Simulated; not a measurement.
C2H4Al at 2 levels of theory: results, times and hardware

C2H4Al (SMILES C[CH+][Al]) has 7 atoms, and is taken here with a charge of +1 and with spin multiplicity 3, which need not be its ground state. A run at the r²SCAN-D4/def2-SVP level (66 basis functions) took 4.8 s, on 1 thread of an Intel Xeon at 2.5 GHz (Skylake/Cascade Lake). Every run below took under ten seconds.

Neighbour distances: Al–C 1.95 Å, C–C 1.47 Å, C–H 1.09 to 1.10 Å. Single points, run with an electronic-structure code. Settings: unrestricted. Hardware for each run: 1 thread of an Intel Xeon at 2.5 GHz (Skylake/Cascade Lake).

Method     Basis                    Energy (hartree)  Wall time  Notes
r²SCAN-D4  def2-SVP (66 functions)  −320.46750        4.8 s      no search from other starts
HF         STO-3G (23 functions)    −315.93933        0.44 s

No ratio is drawn from the two times, since the runs differ in settings.

The r²SCAN-D4/def2-SVP run was launched with:
    dft run input.yaml --threads 1 --pin off --max-ram 2610MiB --events-out events.jsonl --progress --plain --runs-dir runs

Times are wall-clock times, each measured once on a shared host, where other jobs can slow it. The program was a development build of December 2026, and later builds may differ in speed. Unless noted, its times include a search for a lower state from other starts. Results belong to these settings; their convergence is not shown here.
